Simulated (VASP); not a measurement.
# How long does HSE06 take for Li2SrSnSe4?

The system is a crystal of composition Li2SrSnSe4. A run at the HSE06 level (8 atoms, 3×3×3 k mesh) took 29 min in VASP, with 1 MPI rank on an Intel Xeon.

Starting cell: 8 atoms, space group I-42m, edges of 6.341 Å, angles of 114.5°, 114.5° and 99.9°, 24.03 Å³ per atom. Relaxation of cell and atoms, computed with VASP 6.6.1. Settings: plane waves to 600 eV with PAW (Li_sv, Se, Sn_d, Sr_sv); a 4×4×4 k mesh; no spin polarisation. r²SCAN took 51 min with 1 MPI rank on an Intel Xeon. Result: relaxed volume 25.71 Å³/atom, gap 2.09 eV.

The time of r²SCAN includes a first step with PBE, which took 1.9 min.

Another cell: 8 atoms, space group I-42m, edges of 6.343 Å, angles of 114.5°, 114.5° and 99.9°, 24.05 Å³ per atom. Single point with forces and stress, computed with VASP 6.6.1. Settings: plane waves to 520 eV with PAW (Li_sv, Se, Sn_d, Sr_sv); a 3×3×3 k mesh; no spin polarisation. HSE06 (PRECFOCK = Fast) took 29 min with 1 MPI rank on an Intel Xeon. Result: gap 3.47 eV, largest force 0.789 eV/Å.

The forces show that the atoms are well away from equilibrium. The time of HSE06 includes a first step with PBE, which took 40 s.

Each step of the HSE06 run was launched with `mpirun -np 1 vasp_std > vasp.out`.

Times are wall-clock times, each measured once on a shared host, where other jobs can slow it. Gaps are read on the k mesh, which can miss the band edges. The results hold for the settings shown, and need not be converged.
